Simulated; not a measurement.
# What PBE and HSE06 cost for Zr18H2O37

The system is a slab of composition Zr18H2O37. A run at the HSE06-D3(BJ) level (57 atoms, 1×1×1 k mesh) took 17 s, on one NVIDIA H100 GPU and 4 threads of an AMD EPYC 7R13 (Zen 3). Every run below took under a minute.

Cell: 57 atoms, edges of 10.798, 10.798 and 19.908 Å, angles of 90°, 90° and 60°. Single points, computed with an electronic-structure code. Settings: a 1×1×1 k mesh; no spin polarisation. Hardware for each run: one NVIDIA H100 GPU and 4 threads of an AMD EPYC 7R13 (Zen 3).

| Method | Basis | Gap (eV) | Largest force (eV/Å) | Wall time | Notes |
| --- | --- | --- | --- | --- | --- |
| PBE-D3(BJ) | PAW, 420 eV | 3.87 | 0.571 | 5.5 s | also forces |
| RPBE | PAW, 420 eV | 3.90 | 0.806 | 5.1 s | also forces |
| r²SCAN+rVV10 | PAW, 500 eV | 4.37 | 0.646 | 22 s | also forces |
| HSE06-D3(BJ) | PAW, 420 eV | 5.48 | – | 17 s |  |

No ratio to PBE-D3(BJ) is drawn for r²SCAN+rVV10 or HSE06-D3(BJ), since the runs differ in settings. The gap is 1.61 eV wider with HSE06-D3(BJ) than with PBE-D3(BJ). The forces show that the atoms are well away from equilibrium.

Each time is the wall time of a single run on a shared host, where other jobs can slow it. Other jobs may have used the GPU too. The program was a development build of December 2026, and later builds may differ in speed. Gaps lie between the cell's highest filled and lowest empty level on the k mesh. Results belong to these settings; their convergence is not shown here.
